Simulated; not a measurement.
# Timings for YBi: PBE and r²SCAN

The system is a crystal of composition YBi. A relaxation of cell and atoms at the r²SCAN level (2 atoms, 16×16×16 k mesh) needed 96 s, on 1 thread of an Arm Neoverse V1. Every run below took under five minutes.

Starting cell: 2 atoms, space group Fm-3m, edges of 4.476 Å, angles of 60°, 31.71 Å³ per atom. Relaxations of cell and atoms, run with an electronic-structure code. Settings: a 16×16×16 k mesh; no spin polarisation.

| Method | Basis | Relaxed volume (Å³/atom) | Gap (eV) | Wall time | Hardware |
| --- | --- | --- | --- | --- | --- |
| PBE-D3(BJ) | PAW, 420 eV | 30.55 | none | 32 s | 1 thread, Intel Xeon Platinum 8259CL (Cascade Lake) |
| r²SCAN | PAW, 500 eV | 31.60 | none | 96 s | 1 thread, Arm Neoverse V1 |

No cost ratio is given, since the runs differ in hardware and settings.

The r²SCAN run was launched with `dft run input.yaml --threads 1 --pin off --max-ram 2560MiB --backend cpu --events-out ev --progress --plain --runs-dir out`.

Each time is the wall time of a single run on a host shared with other jobs, which makes it rough. The program was a development build of December 2026, and later builds may differ in speed. Results belong to these settings; their convergence is not shown here.
